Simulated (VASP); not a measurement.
# TaGa2 at 2 levels of theory: results, times and hardware

The system is a crystal of composition TaGa2. A run at the PBE0 level (3 atoms, 3×3×3 k mesh) finished in 8.4 min in VASP, with 1 MPI rank on an AMD EPYC 7R43 (Zen 3). Every run below took under ten minutes.

Cell: 3 atoms, space group P6/mmm, edges of 3.783, 3.783 and 4.013 Å, angles of 90°, 90° and 120°, 16.58 Å³ per atom. Single points with forces and stress, computed with VASP 6.6.1. Settings: no spin polarisation.
- PBE (plane waves to 500 eV with PAW (Ga_d, Ta_pv); 6×6×5 mesh): 29 s with 1 MPI rank on an AMD EPYC (Zen 5); no gap, pressure 8.8 GPa, largest force 0.005 eV/Å
- PBE0 (plane waves to 400 eV with PAW (Ga_d, Ta_pv); 3×3×3 mesh): 8.4 min with 1 MPI rank on an AMD EPYC 7R43 (Zen 3); no gap, pressure 5.0 GPa, largest force 0.105 eV/Å

No cost ratio is given, since the runs differ in hardware and settings. The time of PBE0 includes a first step with PBE, which took 13 s.

Each step of the PBE0 run was launched with `mpirun -np 1 vasp_std > vasp.out`.

Times are wall-clock times, each measured once on a host shared with other jobs, which makes it rough. The 3×3×3 mesh is coarse, and a denser one would cost more. The results hold for the settings shown, and need not be converged.
